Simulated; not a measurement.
# Timings for CH4BFOSi: BHLYP and B2GP-PLYP

CH4BFOSi has 9 atoms, and is taken here with a charge of −1 and with spin multiplicity 2. A run at the B2GP-PLYP/def2-SVP level (94 basis functions) finished in 10 s, on 2 threads of an Arm Neoverse V2.

Neighbour distances include: Si–C 1.92 Å, B–Si 2.02 Å, B–F 1.31 Å, C–O 1.47 Å. Single point with forces, computed with an electronic-structure code. Settings: def2-SVPD (142 functions); restricted open-shell. BHLYP took 22 s on 2 threads of an Arm Neoverse V2. Result: energy −529.56277 hartree.

Another geometry was used too. Neighbour distances include: Si–C 1.80 Å, B–Si 1.98 Å, B–F 1.30 Å, C–O 1.51 Å. No bond of normal length joins CH3BFOSi and H, which come within 1.39 Å. The geometry need not be a minimum. Single point with forces, computed with an electronic-structure code. Settings: def2-SVP (94 functions); unrestricted; scalar-relativistic. B2GP-PLYP (9 frozen orbitals) took 10 s on 2 threads of an Arm Neoverse V2. Result: energy −529.86182 hartree.

The B2GP-PLYP/def2-SVP run was launched with `dft run in.yaml --threads 2 --pin off --events-out ev --progress --plain --max-ram 4352MiB`.

Each time is the wall time of a single run on a shared host, where other jobs can slow it. The times of the program are those of a development build of December 2026. Unless noted, its times include a search for a lower state from other starts. Results belong to these settings; their convergence is not shown here.
